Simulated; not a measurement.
# Mg33O31: results and run times by method

The system is a supercell of composition Mg33O31 with a charge of +3 per cell. A run at the HSE06 level (64 atoms, 1×1×1 shifted k mesh) finished in 28 s, on one NVIDIA GB300 GPU and 8 threads of an Arm Neoverse V2.

Cell: 64 atoms, edges of 8.429 Å, angles of 90°, 9.36 Å³ per atom. Single points with forces, populations and analysis of states, computed with an electronic-structure code. Settings: a 1×1×1 shifted k mesh; spin-polarised; symmetry off.

| Method | Basis | Gap (eV) | Largest force (eV/Å) | Net moment (μB) | Wall time | Hardware |
| --- | --- | --- | --- | --- | --- | --- |
| LDA | PAW, 420 eV | 0.80 | 0.243 | 1.00 | 7.4 s | 1 × NVIDIA H100 + 2 threads, AMD EPYC 7R13 (Zen 3) |
| PBE | PAW, 420 eV | 1.32 | 0.100 | 1.00 | 7.4 s | 1 × NVIDIA H100 + 2 threads, AMD EPYC 7R13 (Zen 3) |
| r²SCAN | PAW, 500 eV | 1.89 | 0.264 | 1.00 | 13 s | 1 × NVIDIA H100 + 2 threads, AMD EPYC 7R13 (Zen 3) |
| HSE06 | PAW, 420 eV | 2.35 | 0.357 | 1.00 | 28 s | 1 × NVIDIA GB300 + 8 threads, Arm Neoverse V2 |
| PBE0 | PAW, 420 eV | 3.09 | 0.360 | 1.00 | 46 s | 1 × NVIDIA H100 + 2 threads, AMD EPYC 7R13 (Zen 3) |

No ratio to PBE is drawn for r²SCAN, HSE06 or PBE0, because of different hardware or settings or searches for a lower state. The gap is 1.03 eV wider with HSE06 than with PBE.

The HSE06 run was launched with `dft run in.yaml --threads 8 --pin off --max-ram 118750MiB --runs-dir r --events-out ev --progress --plain --backend cuda --devices 0,`.

Times are wall-clock times, each measured once on a shared host, where other jobs can slow it. Other jobs may have used the GPU too. The program was a development build of December 2026, and later builds may differ in speed. With spin, its times can include a search for a lower state. Gaps lie between the cell's highest filled and lowest empty level on the k mesh. The 1×1×1 mesh is coarse, and a denser one would cost more. Results belong to these settings; their convergence is not shown here.
